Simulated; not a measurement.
# The cost of calculations on Be2F2

Be2F2 has 4 atoms, and is taken here with a charge of +1 and with spin multiplicity 2. A run at the CCSD(T)/def2-TZVPP level (100 basis functions) finished in 7.5 s, on 4 threads of an Arm Neoverse V2, building on an earlier run. Every run below took under ten seconds.

Neighbour distances: Be–F 1.35 to 1.52 Å. Single points, run with an electronic-structure code. Settings: unrestricted; no search from other starts. Hardware for each run: 4 threads of an Arm Neoverse V2.

| Method | Basis | Energy (hartree) | Correlation energy (hartree) | Wall time | Notes |
| --- | --- | --- | --- | --- | --- |
| LDA | def2-TZVP (100 functions) | −227.39531 | – | 0.35 s | started from an earlier run |
| PBE-D4 | def2-TZVP (100 functions) | −228.83338 | – | 0.60 s | started from an earlier run |
| r²SCAN-D4 | def2-TZVP (100 functions) | −228.98887 | – | 1.2 s | started from an earlier run |
| HF | 6-31G (36 functions) | −227.98789 | – | 0.10 s |  |
| HSE06-D4 | def2-TZVP (100 functions) | −228.83282 | – | 0.75 s | started from an earlier run |
| r²SCAN0-D4 | def2-TZVP (100 functions) | −228.96185 | – | 1.4 s | started from an earlier run |
| ωB97M-V | def2-TZVP (100 functions) | −229.02911 | – | 2.0 s | started from an earlier run |
| MP2 | def2-TZVP (100 functions) | −228.71715 | −0.60281 | 0.30 s | 2 frozen orbitals; started from an earlier run |
| RPA@PBE | def2-TZVP (100 functions) | −229.02830 | −0.94638 | 0.80 s | 2 frozen orbitals; started from an earlier run |
| CCSD(T) | def2-TZVPP (100 functions) | −228.73852 | −0.62418 | 7.5 s | 2 frozen orbitals; started from an earlier run |

No ratio to PBE-D4/def2-TZVP is drawn for the higher levels, because of different settings or a start from an earlier run.

The CCSD(T)/def2-TZVPP run was launched with `dft run in.yaml --threads 4 --pin off --events-out ev --progress --plain --max-ram 3916MiB`.

Times are wall-clock times, each measured once on a host shared with other jobs, which makes it rough. The program was a development build of December 2026, and later builds may differ in speed. Results belong to these settings; their convergence is not shown here.
